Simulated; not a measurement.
# How long does HSE06 take for Hf18H2O37?

The system is a slab of composition Hf18H2O37. A run at the HSE06-D3(BJ) level (57 atoms, 1×1×1 k mesh) needed 14 s, on one NVIDIA H100 GPU and 4 threads of an AMD EPYC 7R13 (Zen 3).

Cell: 57 atoms, edges of 10.776, 10.776 and 19.899 Å, angles of 90°, 90° and 60°. Single points, run with an electronic-structure code. Settings: a 1×1×1 k mesh; no spin polarisation. Each run used one NVIDIA H100 GPU and 4 threads of an AMD EPYC 7R13 (Zen 3).
- PBE-D3(BJ) (plane waves to 420 eV with PAW; also forces): 2.2 s; gap 4.36 eV, largest force 1.263 eV/Å
- r²SCAN+rVV10 (plane waves to 500 eV with PAW; also forces): 12 s; gap 4.85 eV, largest force 1.433 eV/Å
- HSE06-D3(BJ) (plane waves to 420 eV with PAW): 14 s; gap 6.02 eV

No ratio to PBE-D3(BJ) is drawn for r²SCAN+rVV10 or HSE06-D3(BJ), since the runs differ in settings. From PBE-D3(BJ) to HSE06-D3(BJ) the gap goes from 4.36 to 6.02 eV. The forces show that the atoms are well away from equilibrium.

Each time is the wall time of a single run on a shared host, where other jobs can slow it. Other jobs may have used the GPU too. The program was a development build of December 2026, and later builds may differ in speed. Gaps lie between the cell's highest filled and lowest empty level on the k mesh. The results hold for the settings shown, and need not be converged.
